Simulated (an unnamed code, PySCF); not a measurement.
# How long does CCSD(T) take for C5H11NS?

C5H11NS (SMILES CCC(=S)CCN) has 18 atoms, and is taken here as neutral and with spin multiplicity 1. A run at the CCSD(T)/def2-SVP level (157 basis functions) finished in 51 s in the unnamed code, on 4 threads of an Arm Neoverse V1.

Neighbour distances include: C–S 1.65 Å, C–N 1.45 Å, C–C 1.51 to 1.56 Å, N–H 1.03 Å. Single points, run with the unnamed code. Hardware for each run: 4 threads of an Arm Neoverse V1.

| Method | Basis | Energy (hartree) | Correlation energy (hartree) | Wall time | Notes |
| --- | --- | --- | --- | --- | --- |
| MP2 | def2-TZVPP (382 functions) | −649.04909 | −1.24747 | 14 s | 11 frozen orbitals |
| CCSD(T) | def2-SVP (157 functions) | −648.51442 | −1.12725 | 51 s | 11 frozen orbitals |

No cost ratio is given, since the runs differ in settings.

Another geometry was used too. Neighbour distances include: C–S 1.63 Å, C–N 1.43 Å, C–C 1.48 to 1.57 Å, N–H 1.01 to 1.02 Å. NMR calculation, computed with PySCF 2.14.0 (with in-house routines). Settings: pcSseg-1 (181 functions); density fitting; continuum solvent, chloroform; mPW1PW91. Result: mean C shielding 92.6 ppm, mean H shielding 29.44 ppm, HOMO–LUMO gap 4.25 eV.

Another geometry was used too. Neighbour distances include: C–S 1.63 Å, C–N 1.45 Å, C–C 1.49 to 1.54 Å, N–H 1.01 Å. Single point, computed with the unnamed code. Settings: def2-SVP (157 functions); no search from other starts. r²SCAN-D4 took 2.3 s on 4 threads of an Arm Neoverse V1. Result: energy −649.58741 hartree.

The CCSD(T)/def2-SVP run was launched with `dft run input.yaml --threads 4 --pin off --max-ram 7830MiB --events-out events.jsonl --progress --plain --runs-dir runs`.

Each time is the wall time of a single run on a shared host, where other jobs can slow it. The times of the unnamed code are those of a development build of December 2026. Unless noted, its times include a search for a lower state from other starts. The results hold for the settings shown, and need not be converged.
